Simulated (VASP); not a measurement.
# What PBE and r²SCAN cost for CaSe3

The system is a periodic cell of composition CaSe3. A run at the r²SCAN level (4 atoms, 2×2×2 shifted k mesh) needed 54 s in VASP, with 1 MPI rank on an Intel Xeon Platinum 8481C (Sapphire Rapids).

Cell: 4 atoms, space group P1, edges of 4.577, 4.741 and 4.880 Å, angles of 91.6°, 86.9° and 92°, 26.41 Å³ per atom. Single points with forces and stress, run with VASP 6.6.1. Settings: a 2×2×2 shifted k mesh; no spin polarisation.

| Method | Basis | Gap (eV) | Pressure (GPa) | Largest force (eV/Å) | Wall time | Hardware |
| --- | --- | --- | --- | --- | --- | --- |
| PBE | PAW (Ca_sv, Se), 500 eV | 0.34 | −5.5 | 0.416 | 10 s | 1 MPI rank, Intel Xeon |
| r²SCAN | PAW (Ca_sv, Se), 550 eV | 0.38 | −6.3 | 0.445 | 54 s | 1 MPI rank, Intel Xeon Platinum 8481C (Sapphire Rapids) |

No ratio is drawn from the two times, since the runs differ in hardware and settings. The time of r²SCAN includes a first step with PBE, which took 12 s.

Each step of the r²SCAN run was launched with `mpirun -np 1 vasp_std > vasp.out`.

Times are wall-clock times, each measured once on a host shared with other jobs, which makes it rough. Gaps are read on the k mesh, which can miss the band edges. The results hold for the settings shown, and need not be converged.
